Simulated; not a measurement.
# How long does PBE0 take for WSi4?

WSi4 has 5 atoms, and is taken here with a charge of +1 and with spin multiplicity 2. A run at the PBE0-D4/def2-TZVP level (188 basis functions) finished in 19 s, on 4 threads of an Arm Neoverse V2.

Neighbour distances: W–Si 2.32 to 2.77 Å, Si–Si 2.39 to 2.76 Å. Single points, computed with an electronic-structure code. Settings: def2-TZVP (188 functions); unrestricted; no search from other starts; core potential. Hardware for each run: 4 threads of an Arm Neoverse V2.

| Method | Energy (hartree) | Wall time | Notes |
| --- | --- | --- | --- |
| PBE-D4 | −1224.24893 | 4.7 s | started from an earlier run |
| r²SCAN-D4 | −1224.68358 | 14 s | started from an earlier run |
| PBE0-D4 | −1224.26655 | 19 s |  |

No ratio to PBE-D4 is drawn for r²SCAN-D4 or PBE0-D4, because of different settings or a start from an earlier run.

The PBE0-D4 run was launched with `dft run in.yaml --threads 4 --pin off --events-out ev --progress --plain --max-ram 4787MiB`.

Times are wall-clock times, each measured once on a shared host, where other jobs can slow it. The times of the program are those of a development build of December 2026. The results hold for the settings shown, and need not be converged.
